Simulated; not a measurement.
# C4H13NO at 5 levels of theory: results, times and hardware

C4H13NO (SMILES CN(C)C.CO) has 19 atoms, and is taken here as neutral and with spin multiplicity 1. A geometry optimisation at the B3LYP-D4/def2-TZVP level (264 basis functions) took 8.1 min, on 4 threads of an Intel Xeon at 2.5 GHz (Skylake/Cascade Lake). Every run below took under ten minutes.

Neighbour distances at the start: C–O 1.40 Å, C–N 1.46 Å, O–H 1.00 Å, C–H 1.11 to 1.12 Å. No bond of normal length joins C3H9N and CH4O, which come within 1.80 Å. Geometry optimisations, computed with an electronic-structure code.
- PBE-D4 (def2-SVP, 149 functions): 30 s on 4 threads of an Arm Neoverse N1; energy −289.61472 hartree, dipole 2.94 D
- r²SCAN-D4 (def2-TZVP, 264 functions): 6.8 min on 4 threads of an Intel Xeon at 2.5 GHz (Skylake/Cascade Lake); energy −290.14213 hartree, dipole 2.96 D
- HF (6-31G*, 116 functions): 81 s on 4 threads of an Arm Neoverse N1; energy −288.31434 hartree, dipole 2.82 D
- B3LYP-D4 (def2-TZVP, 264 functions): 8.1 min on 4 threads of an Intel Xeon at 2.5 GHz (Skylake/Cascade Lake); energy −290.34917 hartree, dipole 2.97 D
- PBE0-D4 (def2-TZVP, 264 functions): 9.0 min on 4 threads of an Intel Xeon at 2.5 GHz (Skylake/Cascade Lake); energy −289.97871 hartree, dipole 2.98 D

No ratio to PBE-D4/def2-SVP is drawn for r²SCAN-D4/def2-TZVP, B3LYP-D4/def2-TZVP or PBE0-D4/def2-TZVP, since the runs differ in hardware and settings.

The B3LYP-D4/def2-TZVP run was launched with `dft run input.yaml --threads 4 --pin off --max-ram 10240MiB --backend cpu --events-out ev --progress --plain --runs-dir out`.

Each time is the wall time of a single run on a shared host, where other jobs can slow it. The program was a development build of December 2026, and later builds may differ in speed. Unless noted, its times include a search for a lower state from other starts. The results hold for the settings shown, and need not be converged.
